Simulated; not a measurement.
# Timings for C3H3F3O: HF and r²SCAN

C3H3F3O (SMILES FC1COC1(F)F) has 10 atoms, and is taken here as neutral and with spin multiplicity 1. A run at the r²SCAN-D4/def2-SVP level (113 basis functions) needed 2.0 s, on 2 threads of an Arm Neoverse V2. Every run below took under ten seconds.

Neighbour distances: C–F 1.34 to 1.35 Å, C–O 1.37 to 1.44 Å, C–C 1.54 Å, C–H 1.09 Å. Single points, computed with an electronic-structure code. Each one ran with 2 threads of an Arm Neoverse V2.

| Method | Basis | Energy (hartree) | Wall time | Notes |
| --- | --- | --- | --- | --- |
| r²SCAN-D4 | def2-SVP (113 functions) | −490.23976 | 2.0 s | no search from other starts |
| HF | STO-3G (38 functions) | −481.90973 | 0.16 s |  |

No cost ratio is given, since the runs differ in settings.

The r²SCAN-D4/def2-SVP run was launched with `dft run input.yaml --threads 2 --pin off --max-ram 4350MiB --events-out events.jsonl --progress --plain --runs-dir runs`.

Times are wall-clock times, each measured once on a host shared with other jobs, which makes it rough. The program was a development build of December 2026, and later builds may differ in speed. Unless noted, its times include a search for a lower state from other starts. The results hold for the settings shown, and need not be converged.
